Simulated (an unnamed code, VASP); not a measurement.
How long does HSE06 take for ZnSn2Te4?

The system is a crystal of composition ZnSn2Te4. A run at the HSE06 level (7 atoms, 2×2×2 k mesh) finished in 13 min in VASP, with 1 MPI rank on an Intel Xeon 6975P-C (Granite Rapids).

Starting cell: 7 atoms, space group I-4, edges of 6.135, 6.135 and 7.512 Å, angles of 65.9°, 65.9° and 90°, 32.97 Å³ per atom. Relaxation of cell and atoms, computed with the unnamed code. Settings: plane waves to 420 eV with PAW; a 4×4×4 k mesh; no spin polarisation; PBE. Result: relaxed volume 36.45 Å³/atom, no gap.

The cell is the same as at the start above. Single point with forces and stress, run with VASP 6.6.1. Settings: plane waves to 400 eV with PAW (Sn_d, Te, Zn); a 2×2×2 k mesh; no spin polarisation. HSE06 took 13 min with 1 MPI rank on an Intel Xeon 6975P-C (Granite Rapids). Result: no gap, pressure 9.9 GPa, largest force 2.401 eV/Å.

The forces show that the atoms are well away from equilibrium. The time of HSE06 includes a first step with PBE, which took 19 s.

Each step of the HSE06 run was launched with:
    mpirun -np 1 vasp_std > vasp.out

Each time is the wall time of a single run on a shared host, where other jobs can slow it. The unnamed code was a development build of December 2026. The 2×2×2 mesh is coarse, and a denser one would cost more. The results hold for the settings shown, and need not be converged.
